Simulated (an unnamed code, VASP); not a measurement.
TaRu14: PBE and r²SCAN

The system is a slab of composition TaRu14. A relaxation of the atoms at the r²SCAN level (15 atoms, 6×6×1 k mesh) needed 48 s in the unnamed code, on 4 threads of an Intel Xeon 6975P-C (Granite Rapids).

Starting cell: 15 atoms, edges of 4.682, 4.682 and 20.541 Å, angles of 90°, 90° and 120°. Relaxation of the atoms, run with the unnamed code. Settings: plane waves to 500 eV with PAW (an earlier set); a 6×6×1 k mesh; no spin polarisation. r²SCAN took 48 s on 4 threads of an Intel Xeon 6975P-C (Granite Rapids). Result: no gap.

Another structure of this composition, at the start: 15 atoms, edges of 4.711, 4.711 and 20.594 Å, angles of 90°, 90° and 120°. Relaxation of the atoms, computed with VASP 6.6.1. Settings: plane waves to 450 eV with PAW (Ru_pv, Ta_pv); a 9×9×1 k mesh; no spin polarisation; PBE. Result: no gap.

The r²SCAN run was launched with:
    dft run input.yaml --threads 4 --pin off --max-ram 10240MiB --backend cpu --events-out ev --progress --plain --runs-dir out

Each time is the wall time of a single run on a shared host, where other jobs can slow it. The times of the unnamed code are those of a development build of December 2026. The results hold for the settings shown, and need not be converged.
